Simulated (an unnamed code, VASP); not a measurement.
# LaGaO3: results and run times by method

The system is a crystal of composition LaGaO3. A run at the HSE06 level (5 atoms, 4×4×4 k mesh) took 26 s in the unnamed code, on 4 threads of an Arm Neoverse N1.

Cell: 5 atoms, space group Pm-3m, edges of 3.878 Å, angles of 90°, 11.67 Å³ per atom. Single points with forces and stress, run with the unnamed code. Settings: no spin polarisation.

| Method | Basis | k mesh | Gap (eV) | Pressure (GPa) | Wall time | Hardware | Notes |
| --- | --- | --- | --- | --- | --- | --- | --- |
| PBE | PAW, 420 eV | 4×4×4 | 3.42 | 5.2 | 0.96 s | 4 threads, Arm Neoverse N1 |  |
| r²SCAN | PAW, 500 eV | 6×6×6 | 3.89 | 0.0 | 3.0 s | 4 threads, Arm Neoverse V1 | also bands on a path |
| HF | PAW, 420 eV | 4×4×4 | 12.87 | 2.3 | 32 s | 4 threads, Arm Neoverse V1 | also bands on a path |
| HSE06 | PAW, 420 eV | 4×4×4 | 4.73 | −1.1 | 26 s | 4 threads, Arm Neoverse N1 |  |
| PBE0 | PAW, 420 eV | 4×4×4 | 5.47 | −1.0 | 27 s | 4 threads, Arm Neoverse V1 | also bands on a path and fields on a grid |

No ratio to PBE is drawn for r²SCAN, HSE06 or PBE0, because of different hardware or settings or a very short run. From PBE to HSE06 the gap goes from 3.42 to 4.73 eV.

The cell is the same as above. Single points, computed with VASP 6.6.1. Settings: no spin polarisation.

| Method | Basis | k mesh | Gap (eV) | Pressure (GPa) |
| --- | --- | --- | --- | --- |
| PBE | PAW (Ga_d, La, O), 600 eV | 6×6×6 | 3.42 | 5.3 |
| HF | PAW (Ga_d, La, O), 520 eV | 4×4×4 | 12.91 | 3.2 |
| HSE06 | PAW (Ga_d, La, O), 520 eV | 4×4×4 | 4.72 | −0.7 |

Starting cell: 5 atoms, space group Pm-3m, edges of 3.890 Å, angles of 90°, 11.77 Å³ per atom. Relaxations of cell and atoms, run with the unnamed code. Settings: a 6×6×6 k mesh; no spin polarisation.

| Method | Basis | Relaxed volume (Å³/atom) | Gap (eV) | Wall time | Hardware | Notes |
| --- | --- | --- | --- | --- | --- | --- |
| PBEsol | PAW (an earlier set), 420 eV | 11.55 | 3.35 | 5.0 s | 8 threads, Intel Xeon Platinum 8259CL (Cascade Lake) | also fields on a grid |
| r²SCAN+rVV10 | PAW (an earlier set), 500 eV | 11.57 | 3.87 | 6.9 s | 4 threads, Intel Xeon 6975P-C (Granite Rapids) |  |

No ratio is drawn from the two times, since the runs differ in hardware and settings.

The HSE06 (unnamed code) run was launched with `dft run input.yaml --threads 4 --pin off --max-ram 4608MiB --backend cpu --events-out ev --progress --plain --runs-dir out`.

Times are wall-clock times, each measured once on a host shared with other jobs, which makes it rough. The times of the unnamed code are those of a development build of December 2026. Gaps are read on the k mesh, which can miss the band edges. The results hold for the settings shown, and need not be converged.
